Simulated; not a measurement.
# Al2Si3 at 9 levels of theory: results, times and hardware

Al2Si3 has 5 atoms, and is taken here as neutral and with spin multiplicity 1. A run at the CCSD(T)/def2-TZVPP level (210 basis functions) needed 29 s, on 4 threads of an Arm Neoverse V1, building on an earlier run. Every run below took under a minute.

Neighbour distances: Si–Si 2.32 to 2.37 Å, Al–Si 2.48 to 2.61 Å, Al–Al 2.62 Å. Single points, run with an electronic-structure code. Each run used 4 threads of an Arm Neoverse V1.

| Method | Basis | Energy (hartree) | Correlation energy (hartree) | HOMO–LUMO gap (eV) | Wall time | Notes |
| --- | --- | --- | --- | --- | --- | --- |
| PBE-D4 | def2-TZVP (185 functions) | −1352.63465 | – | 0.95 | 1.9 s | no search from other starts; started from an earlier run |
| r²SCAN-D4 | def2-TZVP (185 functions) | −1353.17846 | – | 1.07 | 4.5 s | no search from other starts; started from an earlier run |
| HF | STO-3G (45 functions) | −1334.56076 | – | 7.63 | 0.15 s | no search from other starts |
| B3LYP | cc-pVDZ (90 functions) | −1353.35564 | – | – | 1.1 s | density fitting |
| PBE0-D4 | def2-TZVP (185 functions) | −1352.73336 | – | 2.24 | 2.9 s | no search from other starts; started from an earlier run |
| r²SCAN0-D4 | def2-TZVP (185 functions) | −1353.14654 | – | 2.30 | 5.5 s | no search from other starts; started from an earlier run |
| MP2 | def2-TZVP (185 functions) | −1351.01686 | −0.46958 | – | 2.3 s | 25 frozen orbitals; no search from other starts; started from an earlier run |
| RPA@PBE | def2-TZVP (185 functions) | −1351.29686 | −0.81180 | – | 3.8 s | 25 frozen orbitals; no search from other starts; started from an earlier run |
| CCSD(T) | def2-TZVPP (210 functions) | −1351.09023 | −0.54268 | – | 29 s | 25 frozen orbitals; no search from other starts; started from an earlier run |

No ratio to PBE-D4/def2-TZVP is drawn for the higher levels, because of different settings or a start from an earlier run.

The CCSD(T)/def2-TZVPP run was launched with `dft run in.yaml --threads 4 --pin off --events-out ev --progress --plain --max-ram 4787MiB`.

Times are wall-clock times, each measured once on a shared host, where other jobs can slow it. The program was a development build of December 2026, and later builds may differ in speed. Unless noted, its times include a search for a lower state from other starts. The results hold for the settings shown, and need not be converged.
